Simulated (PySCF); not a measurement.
What BP86 and PBE0 cost for C3H2F3N3

C3H2F3N3 (SMILES FC(F)(F)c1cn[nH]n1) has 11 atoms, and is taken here as neutral and with spin multiplicity 1. A TDDFT calculation at the PBE0/def2-SVPD level (205 basis functions) needed 25 s in PySCF, on 1 thread of an Arm Neoverse V2. Every run below took under a minute.

Neighbour distances include: C–F 1.34 Å, N–N 1.30 to 1.31 Å, C–N 1.32 to 1.33 Å, C–C 1.41 to 1.49 Å. TDDFT calculations with polarisability, computed with PySCF 2.14.0 (with in-house routines). Settings: def2-SVPD (205 functions); density fitting. Hardware for each run: 1 thread of an Arm Neoverse V2.

Method  Lowest singlet excitation (eV)  HOMO–LUMO gap (eV)  Wall time  Notes
BP86    5.81                            5.53                34 s       3 singlets and 5 triplets
PBE0    6.28                            7.85                25 s       6 singlets and 2 triplets

No ratio is drawn from the two times, since the runs differ in settings.

Times are wall-clock times, each measured once on a host shared with other jobs, which makes it rough. Results belong to these settings; their convergence is not shown here.
